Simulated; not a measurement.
# GeP3H5 at 3 levels of theory: results, times and hardware

GeP3H5 (SMILES [PH2][Ge]1=[PH2][PH]1) has 9 atoms, and is taken here as neutral and with spin multiplicity 1. A run at the CCSD(T)/def2-SVP level (111 basis functions) finished in 15 s, on 2 threads of an AMD EPYC 7R43 (Zen 3). Every run below took under a minute.

Neighbour distances: Ge–P 2.47 to 2.53 Å, P–P 2.26 Å, P–H 1.43 to 1.45 Å. Single points, computed with an electronic-structure code. Hardware for each run: 2 threads of an AMD EPYC 7R43 (Zen 3).

| Method | Basis | Energy (hartree) | Correlation energy (hartree) | HOMO–LUMO gap (eV) | Dipole (D) | Wall time | Notes |
| --- | --- | --- | --- | --- | --- | --- | --- |
| PBE0 | def2-TZVPD (228 functions) | −3103.45054 | – | 4.60 | 1.83 | 16 s | also forces |
| MP2 | def2-TZVPP (244 functions) | −3101.22311 | −0.71517 | – | – | 13 s | 24 frozen orbitals |
| CCSD(T) | def2-SVP (111 functions) | −3100.54715 | −0.66153 | – | – | 15 s | 24 frozen orbitals |

No ratio to PBE0/def2-TZVPD is drawn for MP2/def2-TZVPP or CCSD(T)/def2-SVP, since the runs differ in settings.

The CCSD(T)/def2-SVP run was launched with `dft run input.yaml --threads 2 --pin off --max-ram 4350MiB --events-out events.jsonl --progress --plain --runs-dir runs`.

Each time is the wall time of a single run on a shared host, where other jobs can slow it. The times of the program are those of a development build of December 2026. Unless noted, its times include a search for a lower state from other starts. Results belong to these settings; their convergence is not shown here.
